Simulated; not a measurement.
# C2H4ILi: results and run times by method

C2H4ILi has 8 atoms, and is taken here as neutral and with spin multiplicity 1. A run at the CCSD(T)/def2-TZVP level (150 basis functions) took 33 s, on 2 threads of an Arm Neoverse V2. Every run below took under a minute.

Neighbour distances: Li–I 2.42 Å, C–C 1.35 Å, Li–C 2.36 to 2.37 Å, C–H 1.10 Å. Single points, run with an electronic-structure code. Settings: core potential. Each one ran with 2 threads of an Arm Neoverse V2.

| Method | Basis | Energy (hartree) | Correlation energy (hartree) | HOMO–LUMO gap (eV) | Dipole (D) | Wall time | Notes |
| --- | --- | --- | --- | --- | --- | --- | --- |
| PBE0 | def2-TZVPD (186 functions) | −383.82413 | – | 4.22 | 7.61 | 4.5 s | also forces |
| CCSD(T) | def2-TZVP (150 functions) | −383.15727 | −0.88841 | – | – | 33 s | 6 frozen orbitals |

No ratio is drawn from the two times, since the runs differ in settings.

Another geometry was used too. Neighbour distances: Li–I 2.52 Å, C–C 1.32 Å, Li–C 2.38 to 2.39 Å, C–H 1.08 Å. Single point, run with an electronic-structure code. Settings: def2-SVP (83 functions); no search from other starts; core potential. r²SCAN-D4 took 1.2 s on 2 threads of an Arm Neoverse V2. Result: energy −383.88422 hartree.

The CCSD(T)/def2-TZVP run was launched with `dft run input.yaml --threads 2 --pin off --max-ram 4350MiB --events-out events.jsonl --progress --plain --runs-dir runs`.

Each time is the wall time of a single run on a host shared with other jobs, which makes it rough. The program was a development build of December 2026, and later builds may differ in speed. Unless noted, its times include a search for a lower state from other starts. Results belong to these settings; their convergence is not shown here.
